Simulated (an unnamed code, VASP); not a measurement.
# HfSi2N4: PBEsol and r²SCAN

The system is a crystal of composition HfSi2N4. A relaxation of cell and atoms at the r²SCAN+rVV10 level (7 atoms, 6×6×6 k mesh) finished in 29 min in VASP, with 1 MPI rank on an AMD EPYC (Zen 5).

Starting cell: 7 atoms, space group P-42m, edges of 4.093, 4.093 and 4.904 Å, angles of 90°, 11.74 Å³ per atom. Relaxation of cell and atoms, run with VASP 6.6.1. Settings: plane waves to 660 eV with PAW (Hf_pv, N, Si); a 6×6×6 k mesh; no spin polarisation. r²SCAN+rVV10 took 29 min with 1 MPI rank on an AMD EPYC (Zen 5). Result: relaxed volume 11.68 Å³/atom, gap 2.12 eV.

The time of r²SCAN+rVV10 includes a first relaxation with PBE, which took 4.3 min.

Starting cell: 7 atoms, space group P1, edges of 4.125, 4.115 and 4.941 Å, angles of 89.8°, 91° and 89.4°, 11.98 Å³ per atom. Relaxation of cell and atoms, run with the unnamed code. Settings: plane waves to 420 eV with PAW; a 4×4×4 k mesh; no spin polarisation; PBEsol. Result: relaxed volume 11.74 Å³/atom, gap 1.65 eV.

Each step of the r²SCAN+rVV10 run was launched with `mpirun -np 1 vasp_std > vasp.out`.

Each time is the wall time of a single run on a host shared with other jobs, which makes it rough. The unnamed code was a development build of December 2026. Gaps are read on the k mesh, which can miss the band edges. Results belong to these settings; their convergence is not shown here.
